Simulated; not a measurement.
# What PBE and CCSD(T) cost for PNHO

PNHO has 4 atoms, and is taken here as neutral and with spin multiplicity 4, which need not be its ground state. A run at the CCSD(T)/def2-QZVPP level (214 basis functions) finished in 55 s, on 4 threads of an Arm Neoverse V1. Every run below took under a minute.

Neighbour distances: P–N 1.67 Å, N–O 1.25 Å, N–H 1.03 Å. Single points, computed with an electronic-structure code. Settings: unrestricted.

| Method | Basis | Energy (hartree) | Correlation energy (hartree) | Wall time | Hardware | Notes |
| --- | --- | --- | --- | --- | --- | --- |
| BLYP | def2-QZVPP (214 functions) | −471.83687 | – | 15 s | 1 thread, Arm Neoverse V1 |  |
| PBE | def2-QZVPP (214 functions) | −471.55935 | – | 12 s | 1 thread, Arm Neoverse V1 |  |
| B97M-V | def2-QZVPP (214 functions) | −471.72035 | – | 22 s | 1 thread, Arm Neoverse V1 |  |
| r²SCAN | def2-QZVPP (214 functions) | −471.76001 | – | 12 s | 1 thread, Arm Neoverse V1 |  |
| HF | def2-QZVPP (214 functions) | −470.59707 | – | 12 s | 1 thread, Arm Neoverse V1 |  |
| B3LYP | def2-QZVPP (214 functions) | −471.86865 | – | 9.0 s | 1 thread, Arm Neoverse V1 |  |
| PBE0 | def2-QZVPP (214 functions) | −471.58204 | – | 8.0 s | 1 thread, Arm Neoverse V1 |  |
| ωB97M-V | def2-QZVPP (214 functions) | −471.78609 | – | 35 s | 1 thread, Arm Neoverse V1 |  |
| B2PLYP | def2-QZVPP (214 functions) | −471.64609 | – | 20 s | 1 thread, Arm Neoverse V1 | 7 frozen orbitals |
| CCSD(T) | def2-TZVPP (118 functions) | −471.13209 | −0.55102 | 6.0 s | 1 × NVIDIA H100 + 2 threads, AMD EPYC 7R13 (Zen 3) | 7 frozen orbitals |
| CCSD(T) | def2-QZVPP (214 functions) | −471.18762 | −0.59055 | 55 s | 4 threads, Arm Neoverse V1 | 7 frozen orbitals |

No ratio to PBE/def2-QZVPP is drawn for the higher levels, because of different hardware or settings or searches for a lower state.

The CCSD(T)/def2-QZVPP run was launched with `dft run in.yaml --threads 4 --pin off --events-out ev --progress --plain --max-ram 9574MiB`.

Times are wall-clock times, each measured once on a host shared with other jobs, which makes it rough. Other jobs may have used the GPU too. The program was a development build of December 2026, and later builds may differ in speed. Unless noted, its times include a search for a lower state from other starts. Results belong to these settings; their convergence is not shown here.
